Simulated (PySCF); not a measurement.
NH8S2: results and run times by method

NH8S2 (SMILES S.S.[NH4+]) has 11 atoms, and is taken here with a charge of +1 and with spin multiplicity 1. An NMR calculation at the PBE0/pcSseg-2 level (234 basis functions) took 23 s in PySCF, on 1 thread of an Arm Neoverse V2. Every run below took under a minute.

Neighbour distances: S–H 1.35 Å, N–H 1.02 to 1.06 Å. No bond of normal length joins NH4, H2S and H2S, which come within 2.21 Å. TDDFT calculation with polarisability, run with PySCF 2.14.0 (with in-house routines). Settings: def2-SVPD (138 functions); density fitting. CAM-B3LYP (6 singlets and 2 triplets) took 11 s on 1 thread of an Arm Neoverse V2. Result: lowest singlet excitation 6.52 eV, HOMO–LUMO gap 9.59 eV.

The geometry is the same as above. NMR calculation with field gradients, computed with PySCF 2.14.0 (with in-house routines). Settings: pcSseg-2 (234 functions); density fitting. PBE0 took 23 s on 1 thread of an Arm Neoverse V2. Result: mean H shielding 26.58 ppm, HOMO–LUMO gap 7.50 eV.

Times are wall-clock times, each measured once on a host shared with other jobs, which makes it rough. Results belong to these settings; their convergence is not shown here.
